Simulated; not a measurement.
# The cost of calculations on CH5AlGeSi

CH5AlGeSi has 9 atoms, and is taken here as neutral and with spin multiplicity 1. A run at the r²SCAN-D4/def2-SVP level (107 basis functions) finished in 5.1 s, on 2 threads of an Intel Xeon at 2.5 GHz (Skylake/Cascade Lake). Every run below took under ten seconds.

Neighbour distances include: Ge–Si 2.48 Å, Al–Ge 2.42 Å, Al–Si 2.46 Å, Si–C 1.95 Å. Single points, run with an electronic-structure code. Each one ran with 2 threads of an Intel Xeon at 2.5 GHz (Skylake/Cascade Lake).

| Method | Basis | Energy (hartree) | Wall time | Notes |
| --- | --- | --- | --- | --- |
| r²SCAN-D4 | def2-SVP (107 functions) | −2649.43506 | 5.1 s | no search from other starts |
| HF | STO-3G (46 functions) | −2616.50966 | 1.1 s |  |

No cost ratio is given, since the runs differ in settings.

The r²SCAN-D4/def2-SVP run was launched with `dft run input.yaml --threads 2 --pin off --max-ram 4350MiB --events-out events.jsonl --progress --plain --runs-dir runs`.

Each time is the wall time of a single run on a host shared with other jobs, which makes it rough. The program was a development build of December 2026, and later builds may differ in speed. Unless noted, its times include a search for a lower state from other starts. The results hold for the settings shown, and need not be converged.
